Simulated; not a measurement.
C2H7AlCl2O at 2 levels of theory: results, times and hardware

C2H7AlCl2O (SMILES C[O+](C)[AlH-]([Cl])[Cl]) has 13 atoms, and is taken here as neutral and with spin multiplicity 1. A run at the r²SCAN-D4/def2-SVP level (131 basis functions) finished in 2.0 s, on 2 threads of an Intel Xeon 6975P-C (Granite Rapids).

Neighbour distances include: Al–Cl 2.05 to 2.06 Å, Al–O 1.96 Å, C–O 1.41 Å, Al–H 1.54 Å. Single points, computed with an electronic-structure code. Hardware for each run: 2 threads of an Intel Xeon 6975P-C (Granite Rapids).

Method     Basis                     Energy (hartree)  HOMO–LUMO gap (eV)  Wall time  Notes
r²SCAN-D4  def2-SVP (131 functions)  −1317.97542       7.26                2.0 s      no search from other starts
HF         STO-3G (49 functions)     −1301.13574       –                   0.26 s

No ratio is drawn from the two times, since the runs differ in settings.

The r²SCAN-D4/def2-SVP run was launched with:
    dft run input.yaml --threads 2 --pin off --max-ram 6090MiB --events-out events.jsonl --progress --plain --runs-dir runs

Each time is the wall time of a single run on a host shared with other jobs, which makes it rough. The times of the program are those of a development build of December 2026. Unless noted, its times include a search for a lower state from other starts. Results belong to these settings; their convergence is not shown here.
